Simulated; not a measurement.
# What PBE and CCSD(T) cost for Si2F

Si2F has 3 atoms, and is taken here with a charge of +1 and with spin multiplicity 3, which need not be its ground state. A run at the CCSD(T)/def2-QZVPP level (197 basis functions) needed 66 s, on 4 threads of an Arm Neoverse V1. Every run below took under five minutes.

Neighbour distances: Si–Si 2.33 Å, Si–F 1.61 Å. Single points, computed with an electronic-structure code. Settings: unrestricted.

| Method | Basis | Energy (hartree) | Correlation energy (hartree) | Wall time | Hardware | Notes |
| --- | --- | --- | --- | --- | --- | --- |
| PBE | cc-pVDZ (50 functions) | −678.08243 | – | 4.8 s | 1 thread, AMD EPYC |  |
| r²SCAN | cc-pVDZ (50 functions) | −678.36591 | – | 14 s | 1 thread, AMD EPYC | also forces |
| HF | cc-pVDZ (50 functions) | −676.98515 | – | 4.3 s | 1 thread, AMD EPYC |  |
| B3LYP | cc-pVDZ (50 functions) | −678.50084 | – | 2.4 s | 1 thread, AMD EPYC |  |
| HSE06 | cc-pVDZ (50 functions) | −678.10966 | – | 3.1 s | 1 thread, AMD EPYC |  |
| r²SCANh | cc-pVDZ (50 functions) | −678.35586 | – | 6.0 s | 1 thread, AMD EPYC |  |
| B2PLYP | cc-pVDZ (50 functions) | −678.14861 | – | 4.7 s | 1 thread, AMD EPYC | 11 frozen orbitals |
| MP2 | cc-pVDZ (50 functions) | −677.28455 | −0.29940 | 4.0 s | 1 thread, AMD EPYC | 11 frozen orbitals |
| RPA@PBE | cc-pVDZ (50 functions) | −677.47102 | −0.52557 | 6.0 s | 1 thread, AMD EPYC | 11 frozen orbitals |
| CCSD(T) | cc-pVDZ (50 functions) | −677.32764 | −0.34250 | 9.0 s | 1 thread, AMD EPYC | 11 frozen orbitals; no search from other starts; also forces |
| CCSD(T) | def2-TZVPP (115 functions) | −677.48413 | −0.43213 | 19 s | 1 × NVIDIA H100 + 2 threads, AMD EPYC 7R13 (Zen 3) | 11 frozen orbitals |
| CCSD(T) | def2-QZVPP (197 functions) | −677.53884 | −0.46495 | 66 s | 4 threads, Arm Neoverse V1 | 11 frozen orbitals |
| CCSDT(Q) | cc-pVDZ (50 functions) | −677.33075 | −0.34560 | 93 s | 1 thread, AMD EPYC | 11 frozen orbitals |

No ratio to PBE/cc-pVDZ is drawn for the higher levels, because of different hardware or settings or searches for a lower state. ⟨S²⟩ of the unrestricted determinant reaches 2.18, against 2.00 for a pure spin state. A busy host probably lengthened the run of CCSD(T)/def2-TZVPP.

The CCSD(T)/def2-QZVPP run was launched with `dft run in.yaml --threads 4 --pin off --events-out ev --progress --plain --max-ram 9574MiB`.

Times are wall-clock times, each measured once on a shared host, where other jobs can slow it. Other jobs may have used the GPU too. The times of the program are those of a development build of December 2026. Unless noted, its times include a search for a lower state from other starts. The results hold for the settings shown, and need not be converged.
